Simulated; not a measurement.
The cost of calculations on CH4IO

CH4IO has 7 atoms, and is taken here with a charge of −1 and with spin multiplicity 1. A run at the CCSD(T)/def2-TZVPPD level (204 basis functions) needed 24 s, on 4 threads of an Intel Xeon 6975P-C (Granite Rapids). Every run below took under a minute.

Neighbour distances: O–I 2.36 Å, C–I 2.25 Å, O–H 0.96 Å, C–H 1.09 Å. Single points, computed with an electronic-structure code. Settings: core potential. Each one ran with 4 threads of an Intel Xeon 6975P-C (Granite Rapids).

Method     Basis                        Energy (hartree)  Correlation energy (hartree)  Wall time  Notes
PBE-D4     def2-TZVPPD (204 functions)  −413.36827        –                             0.75 s
revPBE-D4  def2-TZVPPD (204 functions)  −413.53198        –                             0.80 s
B97M-V     def2-TZVPPD (204 functions)  −413.46694        –                             2.1 s
r²SCAN-D4  def2-TZVPPD (204 functions)  −413.55964        –                             1.4 s
B3LYP-D4   def2-TZVPPD (204 functions)  −413.61806        –                             1.1 s
HSE06-D4   def2-TZVPPD (204 functions)  −413.38001        –                             1.1 s
ωB97M-V    def2-TZVPPD (204 functions)  −413.42947        –                             2.8 s
B2PLYP     def2-TZVPPD (204 functions)  −413.25121        –                             1.9 s      6 frozen orbitals
MP2        def2-QZVPPD (352 functions)  −412.91489        −1.18076                      5.5 s      6 frozen orbitals
CCSD(T)    def2-TZVPPD (204 functions)  −412.72008        −0.99269                      24 s       6 frozen orbitals

With matching settings and hardware, ωB97M-V/def2-TZVPPD took about 1.3 times as long as B97M-V/def2-TZVPPD, B2PLYP/def2-TZVPPD about as long and CCSD(T)/def2-TZVPPD about 11 times. No ratio to B97M-V/def2-TZVPPD is drawn for MP2/def2-QZVPPD, since the runs differ in settings.

The CCSD(T)/def2-TZVPPD run was launched with:
    dft run in.yaml --threads 4 --pin off --events-out ev --progress --plain --max-ram 9574MiB

Each time is the wall time of a single run on a host shared with other jobs, which makes it rough. The program was a development build of December 2026, and later builds may differ in speed. Unless noted, its times include a search for a lower state from other starts. Results belong to these settings; their convergence is not shown here.
